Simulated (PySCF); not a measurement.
# The cost of calculations on C3H7AlCl

C3H7AlCl (SMILES [CH2][Al]([Cl])[CH2]C) has 12 atoms, and is taken here as neutral and with spin multiplicity 2. A run at the M06-2X/def2-TZVP level (209 basis functions) needed 80 s in PySCF, on 1 thread of an Arm Neoverse N1. Every run below took under five minutes.

Neighbour distances: Al–Cl 2.12 Å, Al–C 1.92 to 1.95 Å, C–C 1.53 Å, C–H 1.10 to 1.11 Å. Single points, computed with PySCF 2.14.0 (with in-house routines). Settings: unrestricted; density fitting. Each run used 1 thread of an Arm Neoverse N1.
- BLYP (pcseg-1, 113 functions): 15 s; energy −821.06336 hartree, dipole 2.33 D
- M06 (ma-def2-SVP, 133 functions): 32 s; energy −820.75750 hartree, dipole 2.32 D
- M06-2X (def2-TZVP, 209 functions): 80 s; energy −821.15339 hartree, dipole 2.18 D

No ratio to BLYP/pcseg-1 is drawn for M06/ma-def2-SVP or M06-2X/def2-TZVP, since the runs differ in settings.

Each time is the wall time of a single run on a shared host, where other jobs can slow it. The results hold for the settings shown, and need not be converged.
